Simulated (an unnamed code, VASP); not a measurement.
# The cost of calculations on SrHg2

The system is a crystal of composition SrHg2.

Starting cell: 3 atoms, space group P6/mmm, edges of 4.929, 4.929 and 3.869 Å, angles of 90°, 90° and 120°, 27.13 Å³ per atom. Relaxations of cell and atoms, computed with the unnamed code. Settings: a 12×12×12 k mesh; no spin polarisation.
- PBE (plane waves to 420 eV with PAW): 71 s on 1 thread of an AMD EPYC 7R43 (Zen 3); relaxed volume 29.97 Å³/atom, no gap
- r²SCAN (plane waves to 500 eV with PAW; also fields on a grid): 2.2 min on 1 thread of an Intel Xeon 6975P-C (Granite Rapids); relaxed volume 28.67 Å³/atom, no gap

No cost ratio is given, since the runs differ in hardware and settings.

Another cell: 3 atoms, space group P6/mmm, edges of 4.888, 4.888 and 3.644 Å, angles of 90°, 90° and 120°, 25.14 Å³ per atom. Single point with forces, stress and fields on a grid, run with VASP 6.6.1. Settings: plane waves to 400 eV with PAW (Hg, Sr_sv); a 3×3×3 k mesh; no spin polarisation; PBE0. Result: no gap, pressure 6.2 GPa, largest force 0.005 eV/Å.

PBE0 includes a first step with PBE.

Each step of the PBE0 run was launched with `mpirun -np 1 vasp_std > vasp.out`.

Each time is the wall time of a single run on a host shared with other jobs, which makes it rough. The unnamed code was a development build of December 2026, and later builds may differ in speed. The 3×3×3 mesh is coarse, and a denser one would cost more. Results belong to these settings; their convergence is not shown here.
